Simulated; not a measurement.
C63O: results and run times by method

The system is a supercell of composition C63O with a charge of −1 per cell. A run at the HSE06 level (64 atoms, 1×1×1 shifted k mesh) needed 29 s, on one NVIDIA H100 GPU and 2 threads of an AMD EPYC 7R13 (Zen 3).

Cell: 64 atoms, edges of 7.108 Å, angles of 90°, 5.61 Å³ per atom. Single point with forces, populations and analysis of states, run with an electronic-structure code. Settings: plane waves to 420 eV with PAW; a 1×1×1 shifted k mesh; spin-polarised; symmetry off. HSE06 took 29 s on one NVIDIA H100 GPU and 2 threads of an AMD EPYC 7R13 (Zen 3). Result: gap 1.44 eV, largest force 1.034 eV/Å, net moment 1.00 μB.

The forces show that the atoms are well away from equilibrium.

Starting cell: 64 atoms, edges of 7.108 Å, angles of 90°, 5.61 Å³ per atom. Its atoms' positions may differ from those above. Relaxation of the atoms, computed with an electronic-structure code. Further output: populations. Settings: plane waves to 420 eV with PAW; a 1×1×1 shifted k mesh; spin-polarised; symmetry off. PBEsol took 41 s on one NVIDIA H100 GPU and 2 threads of an AMD EPYC 7R13 (Zen 3). Result: gap 0.56 eV, net moment 1.00 μB.

The HSE06 run was launched with:
    dft run in.yaml --threads 2 --pin off --max-ram 30400MiB --runs-dir r --events-out ev --progress --plain --backend cuda --devices 0, --max-vram 18GiB

Each time is the wall time of a single run on a shared host, where other jobs can slow it. Other jobs may have used the GPU too. The times of the program are those of a development build of December 2026. With spin, its times can include a search for a lower state. Gaps lie between the cell's highest filled and lowest empty level on the k mesh. The 1×1×1 mesh is coarse, and a denser one would cost more. Results belong to these settings; their convergence is not shown here.
